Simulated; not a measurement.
How long does CCSD(T) take for SrS2?

SrS2 has 3 atoms, and is taken here with a charge of +1 and with spin multiplicity 2. A run at the CCSD(T)/def2-TZVPP level (124 basis functions) finished in 4.9 s, on 4 threads of an Arm Neoverse V2, building on an earlier run. Every run below took under ten seconds.

Neighbour distances: Sr–S 2.58 Å, S–S 2.13 Å. Single points, run with an electronic-structure code. Settings: unrestricted; core potential. Each one ran with 4 threads of an Arm Neoverse V2.

Method     Basis                       Energy (hartree)  Correlation energy (hartree)  Wall time  Notes
PBE-D4     def2-TZVP (107 functions)   −826.62121        –                             1.3 s      no search from other starts; started from an earlier run
r²SCAN-D4  def2-TZVP (107 functions)   −826.91679        –                             2.8 s      no search from other starts; started from an earlier run
PBE0-D4    def2-TZVP (107 functions)   −826.67250        –                             1.8 s
CCSD(T)    def2-TZVPP (124 functions)  −825.88476        −0.58702                      4.9 s      10 frozen orbitals; no search from other starts; started from an earlier run

No ratio to PBE-D4/def2-TZVP is drawn for r²SCAN-D4/def2-TZVP, PBE0-D4/def2-TZVP or CCSD(T)/def2-TZVPP, because of different settings or a start from an earlier run.

The CCSD(T)/def2-TZVPP run was launched with:
    dft run in.yaml --threads 4 --pin off --events-out ev --progress --plain --max-ram 3916MiB

Each time is the wall time of a single run on a host shared with other jobs, which makes it rough. The program was a development build of December 2026, and later builds may differ in speed. Unless noted, its times include a search for a lower state from other starts. The results hold for the settings shown, and need not be converged.
